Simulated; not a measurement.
# KNaClF: results and run times by method

KNaClF has 4 atoms, and is taken here as neutral and with spin multiplicity 1. A run at the CCSD(T)/6-31G* level (88 basis functions) finished in 14 s, on 1 thread of an Intel Xeon at 2.7 GHz. Every run below took under a minute.

Neighbour distances include: K–Cl 2.75 Å, K–Na 3.23 Å, K–F 2.13 Å, Na–Cl 2.44 Å. Single points, run with an electronic-structure code. Settings: 6-31G* (88 functions). Hardware for each run: 1 thread of an Intel Xeon at 2.7 GHz.

| Method | Energy (hartree) | Correlation energy (hartree) | Wall time | Notes |
| --- | --- | --- | --- | --- |
| PBE-D3(BJ)-ATM | −1321.75681 | – | 4.8 s |  |
| PBEsol-D3(BJ) | −1319.60107 | – | 4.2 s |  |
| B97M-V | −1322.03678 | – | 12 s |  |
| HF | −1320.06384 | – | 2.0 s |  |
| B3LYP | −1322.42002 | – | 5.1 s |  |
| r²SCAN0-D3(BJ) | −1322.22597 | – | 12 s |  |
| ωB97M-V | −1322.29526 | – | 22 s |  |
| B2PLYP | −1321.87954 | – | 8.1 s | 12 frozen orbitals |
| MP2 | −1320.52019 | −0.45635 | 2.1 s | 12 frozen orbitals |
| RPA@PBE | −1320.73062 | −0.69590 | 7.5 s | 12 frozen orbitals |
| CCSD(T) | −1320.55334 | −0.48950 | 14 s | 12 frozen orbitals |

On like hardware and at like settings, B2PLYP took about 1.7 times as long as PBE-D3(BJ)-ATM, MP2 about 0.43 times and RPA@PBE about 1.6 times. A ratio under one can come from fewer iterations or a quieter host. No ratio to PBE-D3(BJ)-ATM is drawn for CCSD(T), since the runs differ in settings. MP2 gives 93 % of the correlation energy of CCSD(T).

The CCSD(T) run was launched with `dft run molecule.yaml --threads 1 --pin off --max-ram 2610MiB --events-out events.jsonl --progress --plain --runs-dir runs`.

Each time is the wall time of a single run on a shared host, where other jobs can slow it. The times of the program are those of a development build of December 2026. Unless noted, its times include a search for a lower state from other starts. Results belong to these settings; their convergence is not shown here.
